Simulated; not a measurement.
# WH2O2Cl3F at 2 levels of theory: results, times and hardware

WH2O2Cl3F has 9 atoms, and is taken here with a charge of −1 and with spin multiplicity 2. A run at the PBE0/def2-SVPD level (201 basis functions) finished in 25 s, on 2 threads of an Arm Neoverse N1. Every run below took under five minutes.

Neighbour distances: W–Cl 2.30 to 2.35 Å, W–F 1.86 Å, W–O 1.84 Å, O–H 0.96 Å. Single point, run with an electronic-structure code. Settings: def2-SVPD (201 functions); unrestricted; no search from other starts; core potential. PBE0 took 25 s on 2 threads of an Arm Neoverse N1. Result: energy −1698.22884 hartree.

Another geometry was used too. Neighbour distances: W–Cl 2.27 to 2.32 Å, W–F 1.90 Å, W–O 1.85 Å, O–H 0.96 Å. Single point, run with an electronic-structure code. Settings: def2-SVP (138 functions); unrestricted; core potential. B3LYP5 took 1.7 min on 4 threads of an Arm Neoverse V2. Result: energy −1698.59383 hartree.

The PBE0/def2-SVPD run was launched with `dft run input.yaml --threads 2 --pin off --max-ram 6090MiB --events-out events.jsonl --progress --plain --runs-dir runs`.

Times are wall-clock times, each measured once on a host shared with other jobs, which makes it rough. The program was a development build of December 2026, and later builds may differ in speed. Unless noted, its times include a search for a lower state from other starts. The results hold for the settings shown, and need not be converged.
